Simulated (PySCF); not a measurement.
# How long does PBE0 take for C5H8S?

C5H8S (SMILES CC#CCSC) has 14 atoms, and is taken here as neutral and with spin multiplicity 1. An NMR calculation at the PBE0/def2-SVPD level (191 basis functions) needed 19 s in PySCF, on 1 thread of an Arm Neoverse V2. Every run below took under a minute.

Neighbour distances: C–S 1.81 to 1.84 Å, C–C 1.20 to 1.45 Å, C–H 1.08 to 1.09 Å. NMR calculations, computed with PySCF 2.14.0 (with in-house routines). Settings: density fitting. Each one ran with 1 thread of an Arm Neoverse V2.

| Method | Basis | Mean C shielding (ppm) | Mean H shielding (ppm) | HOMO–LUMO gap (eV) | Wall time | Notes |
| --- | --- | --- | --- | --- | --- | --- |
| BP86 | 6-31G* (104 functions) | 154.0 | 29.93 | 4.87 | 7.1 s | continuum solvent, dimethylsulfoxide |
| PBE0 | def2-SVPD (191 functions) | 155.1 | 29.46 | 6.67 | 19 s | also field gradients |
| ωB97X-D | 6-311G** (164 functions) | 147.1 | 29.95 | 10.48 | 19 s | also field gradients |

No ratio to BP86/6-31G* is drawn for PBE0/def2-SVPD or ωB97X-D/6-311G**, since the runs differ in settings.

Each time is the wall time of a single run on a host shared with other jobs, which makes it rough. The results hold for the settings shown, and need not be converged.
